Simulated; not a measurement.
# What PBE0 and CCSD(T) cost for C2HMgN

C2HMgN has 5 atoms, and is taken here as neutral and with spin multiplicity 1. A run at the CCSD(T)/def2-TZVPP level (139 basis functions) finished in 36 s, on 1 thread of an Arm Neoverse V2. Every run below took under a minute.

Neighbour distances: Mg–C 2.09 Å, C–N 1.18 Å, C–C 1.40 Å, C–H 1.11 Å. Single points, run with an electronic-structure code. Hardware for each run: 1 thread of an Arm Neoverse V2.

| Method | Basis | Energy (hartree) | Correlation energy (hartree) | HOMO–LUMO gap (eV) | Dipole (D) | Wall time | Notes |
| --- | --- | --- | --- | --- | --- | --- | --- |
| PBE0 | def2-TZVPD (155 functions) | −331.31072 | – | 1.83 | 7.48 | 3.6 s | also forces |
| CCSD(T) | def2-TZVPP (139 functions) | −331.05187 | −0.75794 | – | – | 36 s | 4 frozen orbitals |

No cost ratio is given, since the runs differ in settings.

The CCSD(T)/def2-TZVPP run was launched with `dft run input.yaml --threads 1 --pin off --max-ram 2610MiB --events-out events.jsonl --progress --plain --runs-dir runs`.

Each time is the wall time of a single run on a host shared with other jobs, which makes it rough. The times of the program are those of a development build of December 2026. Unless noted, its times include a search for a lower state from other starts. The results hold for the settings shown, and need not be converged.
